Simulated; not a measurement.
# C6H12N2O: results and run times by method

C6H12N2O has 21 atoms, and is taken here with a charge of −1 and with spin multiplicity 2. A run at the PBE0-D4/def2-TZVPD level (444 basis functions) needed 4.0 min, on 4 threads of an Intel Xeon Platinum 8259CL (Cascade Lake). Every run below took under five minutes.

Neighbour distances include: C–O 1.39 Å, C–N 1.40 to 1.45 Å, C–C 1.34 to 1.52 Å, O–H 0.97 Å. Single points, run with an electronic-structure code. Settings: def2-TZVPD (444 functions); unrestricted; no search from other starts. Each run used 4 threads of an Intel Xeon Platinum 8259CL (Cascade Lake).

| Method | Energy (hartree) | Wall time | Notes |
| --- | --- | --- | --- |
| PBE-D4 | −420.17778 | 73 s | started from an earlier run |
| PBE0-D4 | −420.20264 | 4.0 min |  |

No cost ratio is given, since the runs differ in settings. The highest filled level lies above zero in at least one run, where the extra charge is then held only by the finite basis.

The PBE0-D4 run was launched with `dft run in.yaml --threads 4 --pin off --events-out ev --progress --plain --max-ram 8704MiB`.

Times are wall-clock times, each measured once on a shared host, where other jobs can slow it. The times of the program are those of a development build of December 2026. Results belong to these settings; their convergence is not shown here.
